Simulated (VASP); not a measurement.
# Timings for AmCl3: PBE and r²SCAN

The system is a crystal of composition AmCl3. A run at the r²SCAN level (8 atoms, 3×3×5 k mesh) needed 10 min in VASP, with 1 MPI rank on an Intel Xeon 6975P-C (Granite Rapids).

Cell: 8 atoms, space group P6_3/m, edges of 7.382, 7.382 and 4.214 Å, angles of 90°, 90° and 120°, 24.86 Å³ per atom. Single points with forces and stress, computed with VASP 6.6.1. Settings: no spin polarisation. Hardware for each run: 1 MPI rank on an Intel Xeon 6975P-C (Granite Rapids).

| Method | Basis | k mesh | Gap (eV) | Pressure (GPa) | Largest force (eV/Å) | Wall time | Notes |
| --- | --- | --- | --- | --- | --- | --- | --- |
| PBE+U | PAW (Am, Cl), 500 eV | 4×4×5 | none | 0.8 | 0.027 | 1.9 min | U = 6.4 eV on Am |
| r²SCAN | PAW (Am, Cl), 800 eV | 3×3×5 | none | −1.2 | 0.163 | 10 min |  |

No cost ratio is given, since the runs differ in settings. The time of r²SCAN includes a first step with PBE, which took 3.2 min.

Each step of the r²SCAN run was launched with `mpirun -np 1 vasp_std > vasp.out`.

Each time is the wall time of a single run on a host shared with other jobs, which makes it rough. Results belong to these settings; their convergence is not shown here.
